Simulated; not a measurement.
# C3H5ClF2 at 8 levels of theory: results, times and hardware

C3H5ClF2 (SMILES CC(F)(F)CCl) has 11 atoms, and is taken here as neutral and with spin multiplicity 1. A run at the CCSD(T)/def2-TZVPP level (267 basis functions) needed 5.4 min, on 4 threads of an Arm Neoverse V2. Every run below took under ten minutes.

Neighbour distances: C–Cl 1.77 Å, C–F 1.36 to 1.37 Å, C–C 1.50 to 1.52 Å, C–H 1.09 Å. Single points, computed with an electronic-structure code. Each run used 4 threads of an Arm Neoverse V2.

| Method | Basis | Energy (hartree) | Correlation energy (hartree) | HOMO–LUMO gap (eV) | Dipole (D) | Wall time | Notes |
| --- | --- | --- | --- | --- | --- | --- | --- |
| PBE-D4 | def2-TZVPP (267 functions) | −776.84837 | – | 6.78 | 1.58 | 3.0 s | also forces |
| r²SCAN-D4 | def2-TZVPP (267 functions) | −777.19631 | – | 7.42 | 1.66 | 6.0 s | also forces |
| B3LYP-D4 | def2-TZVPP (267 functions) | −777.40652 | – | 8.85 | 1.68 | 6.5 s | also forces |
| PBE0-D4 | def2-TZVPP (267 functions) | −776.90058 | – | 9.41 | – | 3.6 s |  |
| ωB97X-V | def2-TZVPP (267 functions) | −777.21211 | – | 14.16 | – | 8.0 s |  |
| B2PLYP | def2-TZVPP (267 functions) | −777.03074 | – | – | – | 6.5 s | 10 frozen orbitals |
| MP2 | def2-QZVPP (505 functions) | −776.37350 | −1.29665 | – | – | 28 s | 10 frozen orbitals |
| CCSD(T) | def2-TZVPP (267 functions) | −776.33321 | −1.28288 | – | – | 5.4 min | 10 frozen orbitals |

With matching settings and hardware, r²SCAN-D4/def2-TZVPP took about 2.0 times as long as PBE-D4/def2-TZVPP, and B3LYP-D4/def2-TZVPP about 2.2 times. No ratio to PBE-D4/def2-TZVPP is drawn for the other higher levels, since the runs differ in settings.

The CCSD(T)/def2-TZVPP run was launched with `dft run in.yaml --threads 4 --pin off --events-out ev --progress --plain --max-ram 10444MiB`.

Times are wall-clock times, each measured once on a host shared with other jobs, which makes it rough. The times of the program are those of a development build of December 2026. Unless noted, its times include a search for a lower state from other starts. The results hold for the settings shown, and need not be converged.
